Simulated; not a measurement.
# C2H7BSi: results and run times by method

C2H7BSi has 11 atoms, and is taken here with a charge of −1 and with spin multiplicity 2. A run at the RPA@HF/aug-cc-pVTZ level (349 basis functions) needed 3.4 min, on 2 threads of an Arm Neoverse V2. Every run below took under five minutes.

Neighbour distances include: Si–C 1.98 Å, B–Si 1.93 Å, B–C 1.50 to 1.55 Å, Si–H 1.48 to 1.49 Å. Single points, computed with an electronic-structure code. Each run used 2 threads of an Arm Neoverse V2.

| Method | Basis | Energy (hartree) | Correlation energy (hartree) | Wall time | Notes |
| --- | --- | --- | --- | --- | --- |
| r²SCAN50 | 6-31G* (74 functions) | −394.54187 | – | 14 s | restricted open-shell |
| RPA@HF | aug-cc-pVTZ (349 functions) | −394.70493 | −0.74508 | 3.4 min | 8 frozen orbitals; unrestricted; scalar-relativistic |

No cost ratio is given, since the runs differ in settings.

The RPA@HF/aug-cc-pVTZ run was launched with `dft run in.yaml --threads 2 --pin off --events-out ev --progress --plain --max-ram 4352MiB`.

Times are wall-clock times, each measured once on a shared host, where other jobs can slow it. The times of the program are those of a development build of December 2026. Unless noted, its times include a search for a lower state from other starts. The results hold for the settings shown, and need not be converged.
